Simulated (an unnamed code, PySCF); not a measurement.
Timings for CH3O: PBE, CCSD(T) and more

CH3O (SMILES C[O-]) has 5 atoms, and is taken here with a charge of −1 and with spin multiplicity 3, which need not be its ground state. A run at the CCSD(T)/cc-pVTZ level (102 basis functions) needed 77 s in the unnamed code, on 1 thread of an Arm Neoverse V2.

Neighbour distances: C–O 1.33 Å, C–H 1.14 Å. Single points, run with the unnamed code. Settings: unrestricted.

Method    Basis                    Energy (hartree)  Correlation energy (hartree)  Wall time  Hardware                   Notes
PBE       cc-pVTZ (102 functions)  −114.85616        –                             44 s       1 thread, Arm Neoverse V2
revPBE    cc-pVTZ (102 functions)  −114.95727        –                             36 s       1 thread, Arm Neoverse V2
r²SCAN    cc-pVTZ (102 functions)  −114.92791        –                             92 s       1 thread, Arm Neoverse V2
HF        cc-pVTZ (102 functions)  −114.32319        –                             12 s       1 thread, Arm Neoverse V2
B3LYP     cc-pVTZ (102 functions)  −114.99495        –                             38 s       1 thread, Arm Neoverse V2
HSE06     cc-pVTZ (102 functions)  −114.84976        –                             25 s       1 thread, Arm Neoverse V2
ωB97M-V   cc-pVTZ (102 functions)  −114.92514        –                             3.9 min    1 thread, Arm Neoverse V2
PBE-QIDH  cc-pVTZ (102 functions)  −114.82713        –                             50 s       1 thread, Arm Neoverse V2  2 frozen orbitals
MP2       cc-pVTZ (102 functions)  −114.71223        −0.38904                      10 s       1 thread, Arm Neoverse V2  2 frozen orbitals
RPA@PBE   cc-pVTZ (102 functions)  −114.96776        −0.68176                      37 s       1 thread, Arm Neoverse V2  2 frozen orbitals
CCSD(T)   cc-pVTZ (102 functions)  −114.75569        −0.43249                      77 s       1 thread, Arm Neoverse V2  2 frozen orbitals
full CI   STO-3G (13 functions)    −112.43725        –                             1.3 s      1 thread, Arm Neoverse V1  2 frozen orbitals

No ratio to PBE/cc-pVTZ is drawn for the higher levels, because of different hardware or settings or searches for a lower state. The highest filled level lies above zero in at least one run, where the extra charge is then held only by the finite basis. MP2/cc-pVTZ gives 90 % of the correlation energy of CCSD(T)/cc-pVTZ.

The geometry is the same as above. Single points, run with PySCF 2.14.0. Settings: unrestricted.

Method   Basis                       Energy (hartree)  Correlation energy (hartree)  Hardware                   Notes
PBE      STO-3G (13 functions)       −112.84576        –                             1 thread, Arm Neoverse V1
r²SCAN   STO-3G (13 functions)       −112.93589        –                             1 thread, Arm Neoverse V1
PBE0     STO-3G (13 functions)       −112.86530        –                             1 thread, Arm Neoverse V1
B2PLYP   STO-3G (13 functions)       −112.73835        –                             1 thread, Arm Neoverse V1  2 frozen orbitals
MP2      STO-3G (13 functions)       −112.34396        −0.06442                      1 thread, Arm Neoverse V1  2 frozen orbitals
CCSD(T)  aug-cc-pVDZ (73 functions)  −114.75165        −0.35585                      1 thread, Arm Neoverse V2  2 frozen orbitals

The highest filled level lies above zero in at least one run, where the extra charge is then held only by the finite basis.

The CCSD(T)/cc-pVTZ run was launched with:
    dft run run.yaml --threads 1 --pin off --max-ram 2610MiB --events-out events.jsonl --progress --plain --runs-dir runs

Each time is the wall time of a single run on a shared host, where other jobs can slow it. The unnamed code was a development build of December 2026, and later builds may differ in speed. Unless noted, its times include a search for a lower state from other starts. Results belong to these settings; their convergence is not shown here.
